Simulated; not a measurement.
# Timings for C6H10MnO6: PBE, MP2 and more

C6H10MnO6 has 23 atoms, and is taken here as neutral and with spin multiplicity 4, which need not be its ground state. A run at the MP2/def2-TZVP level (477 basis functions) took 2.7 min, on 8 threads of an Arm Neoverse V1, building on an earlier run.

Neighbour distances include: Mn–O 1.88 to 2.21 Å, C–O 1.28 to 1.30 Å, C–C 1.39 to 1.40 Å, O–H 0.97 to 1.00 Å. No bond of normal length joins C6H8MnO5 and H2O, which come within 1.69 Å. Single points, computed with an electronic-structure code. Settings: unrestricted; no search from other starts; started from an earlier run. Each one ran with 8 threads of an Arm Neoverse V1.

| Method | Basis | Energy (hartree) | Correlation energy (hartree) | Wall time | Notes |
| --- | --- | --- | --- | --- | --- |
| BLYP-D4 | def2-TZVP (477 functions) | −1837.37313 | – | 16 s |  |
| PBE-D4 | def2-TZVP (477 functions) | −1836.45330 | – | 16 s |  |
| r²SCAN-D4 | def2-TZVP (477 functions) | −1837.06446 | – | 32 s |  |
| HF | STO-3G (88 functions) | −1811.08952 | – | 1.9 s |  |
| PBE0-D4 | def2-TZVP (477 functions) | −1836.43897 | – | 57 s |  |
| MP2 | def2-TZVP (477 functions) | −1835.11155 | −2.78155 | 2.7 min | 17 frozen orbitals |

No ratio to PBE-D4/def2-TZVP is drawn for r²SCAN-D4/def2-TZVP, PBE0-D4/def2-TZVP or MP2/def2-TZVP, because of a start from an earlier run. ⟨S²⟩ of the unrestricted determinant reaches 5.05, against 3.75 for a pure spin state.

The MP2/def2-TZVP run was launched with `dft run in.yaml --threads 8 --pin off --events-out ev --progress --plain --max-ram 19148MiB`.

Each time is the wall time of a single run on a shared host, where other jobs can slow it. The program was a development build of December 2026, and later builds may differ in speed. Results belong to these settings; their convergence is not shown here.
